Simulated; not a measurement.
# How long does CCSDT(Q) take for CHGeO?

CHGeO has 4 atoms, and is taken here as neutral and with spin multiplicity 2. A run at the CCSDT(Q)/cc-pVTZ level (117 basis functions) finished in 4.6 min, on one NVIDIA H100 GPU and 2 threads of an AMD EPYC 7R13 (Zen 3). Every run below took under five minutes.

Neighbour distances: Ge–O 1.79 Å, Ge–C 1.97 Å, O–H 0.96 Å. Single points, computed with an electronic-structure code.

| Method | Basis | Energy (hartree) | Correlation energy (hartree) | Wall time | Hardware | Notes |
| --- | --- | --- | --- | --- | --- | --- |
| PBE | cc-pVDZ (60 functions) | −2190.27425 | – | 30 s | 1 thread, Arm Neoverse N1 | unrestricted |
| B97M-V | cc-pVDZ (60 functions) | −2190.29758 | – | 2.2 min | 1 thread, Arm Neoverse N1 | unrestricted |
| r²SCAN | cc-pVDZ (60 functions) | −2190.64819 | – | 85 s | 1 thread, Arm Neoverse N1 | unrestricted |
| HF | cc-pVDZ (60 functions) | −2188.50245 | – | 18 s | 1 thread, Arm Neoverse N1 | unrestricted |
| B3LYP | cc-pVDZ (60 functions) | −2190.76178 | – | 40 s | 1 thread, Arm Neoverse N1 | unrestricted |
| PBE0 | cc-pVDZ (60 functions) | −2190.32414 | – | 34 s | 1 thread, Arm Neoverse N1 | unrestricted |
| ωB97M-V | cc-pVDZ (60 functions) | −2190.56027 | – | 2.8 min | 1 thread, Arm Neoverse N1 | unrestricted |
| B2PLYP | cc-pVDZ (60 functions) | −2190.19248 | – | 51 s | 1 thread, Arm Neoverse N1 | 16 frozen orbitals; unrestricted |
| MP2 | STO-3G (29 functions) | −2180.31316 | −0.08119 | 4.8 s | 1 thread, Arm Neoverse N1 | 16 frozen orbitals; unrestricted; scalar-relativistic; also forces |
| RPA@PBE | cc-pVDZ (60 functions) | −2189.02905 | −0.58017 | 34 s | 1 thread, Arm Neoverse N1 | 16 frozen orbitals; unrestricted |
| MRCISD+Q(9,9) | cc-pVDZ (60 functions) | −2188.86595 | – | 1.8 min | 1 thread, Arm Neoverse N1 | frozen core; restricted open-shell |
| CCSD(T) | cc-pVDZ (60 functions) | −2188.86944 | −0.38991 | 64 s | 1 thread, Arm Neoverse N1 | 16 frozen orbitals; restricted open-shell |
| CCSD(T) | cc-pVTZ (117 functions) | −2189.07412 | −0.48341 | 20 s | 1 × NVIDIA H100 + 2 threads, AMD EPYC 7R13 (Zen 3) | 16 frozen orbitals; restricted open-shell; also forces |
| CCSDT(Q) | cc-pVTZ (117 functions) | −2189.07782 | −0.48710 | 4.6 min | 1 × NVIDIA H100 + 2 threads, AMD EPYC 7R13 (Zen 3) | 16 frozen orbitals; restricted open-shell |

No ratio to PBE/cc-pVDZ is drawn for the higher levels, because of different hardware or settings or searches for a lower state. ⟨S²⟩ of the unrestricted determinant reaches 1.68, against 0.75 for a pure spin state. CCSDT(Q)/cc-pVTZ lies 3.70 millihartree below CCSD(T)/cc-pVTZ. The T1 diagnostic reaches 0.051, so coupled cluster is less dependable here than usual.

The CCSDT(Q)/cc-pVTZ run was launched with `dft run in.yaml --threads 2 --pin off --events-out ev --progress --plain --max-ram 15360MiB --backend cuda --devices 0, --max-vram 18GiB`.

Times are wall-clock times, each measured once on a host shared with other jobs, which makes it rough. Other jobs may have used the GPU too. The times of the program are those of a development build of December 2026. Unless noted, its times include a search for a lower state from other starts. The results hold for the settings shown, and need not be converged.
